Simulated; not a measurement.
# How long does PBE0 take for C2H5AlZn?

C2H5AlZn has 9 atoms, and is taken here as neutral and with spin multiplicity 3, which need not be its ground state. A run at the PBE0/def2-TZVPD level (213 basis functions) finished in 30 s, on 1 thread of an Arm Neoverse V1. Every run below took under a minute.

Neighbour distances include: Zn–Al 2.61 Å, Al–C 1.96 Å, C–C 1.35 Å, Al–H 1.60 Å. Single point, run with an electronic-structure code. Settings: def2-TZVPD (213 functions); unrestricted. PBE0 took 30 s on 1 thread of an Arm Neoverse V1. Result: energy −2100.46095 hartree.

Another geometry was used too. Neighbour distances include: Zn–Al 2.54 Å, Al–C 1.99 Å, C–C 1.34 Å, Al–H 1.56 to 1.57 Å. Single point, run with an electronic-structure code. Settings: def2-SVP (102 functions); unrestricted; no search from other starts. r²SCAN-D4 took 8.7 s on 1 thread of an Arm Neoverse V1. Result: energy −2100.40344 hartree.

The PBE0/def2-TZVPD run was launched with `dft run input.yaml --threads 1 --pin off --max-ram 2610MiB --events-out events.jsonl --progress --plain --runs-dir runs`.

Each time is the wall time of a single run on a host shared with other jobs, which makes it rough. The program was a development build of December 2026, and later builds may differ in speed. Unless noted, its times include a search for a lower state from other starts. Results belong to these settings; their convergence is not shown here.
